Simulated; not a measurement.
# What HF and r²SCAN cost for NH3S2O

NH3S2O (SMILES OSNS) has 7 atoms, and is taken here as neutral and with spin multiplicity 1. A run at the r²SCAN-D4/def2-SVP level (79 basis functions) needed 1.3 s, on 2 threads of an Intel Xeon 6975P-C (Granite Rapids).

Neighbour distances include: S–O 1.65 Å, N–S 1.69 to 1.74 Å, S–H 1.34 Å, O–H 0.96 Å. Single points, run with an electronic-structure code. Each one ran with 2 threads of an Intel Xeon 6975P-C (Granite Rapids).

| Method | Basis | Energy (hartree) | Wall time | Notes |
| --- | --- | --- | --- | --- |
| r²SCAN-D4 | def2-SVP (79 functions) | −927.62665 | 1.3 s | no search from other starts |
| HF | STO-3G (31 functions) | −915.60409 | 0.14 s |  |

No ratio is drawn from the two times, since the runs differ in settings.

The r²SCAN-D4/def2-SVP run was launched with `dft run input.yaml --threads 2 --pin off --max-ram 4350MiB --events-out events.jsonl --progress --plain --runs-dir runs`.

Times are wall-clock times, each measured once on a shared host, where other jobs can slow it. The times of the program are those of a development build of December 2026. Unless noted, its times include a search for a lower state from other starts. The results hold for the settings shown, and need not be converged.
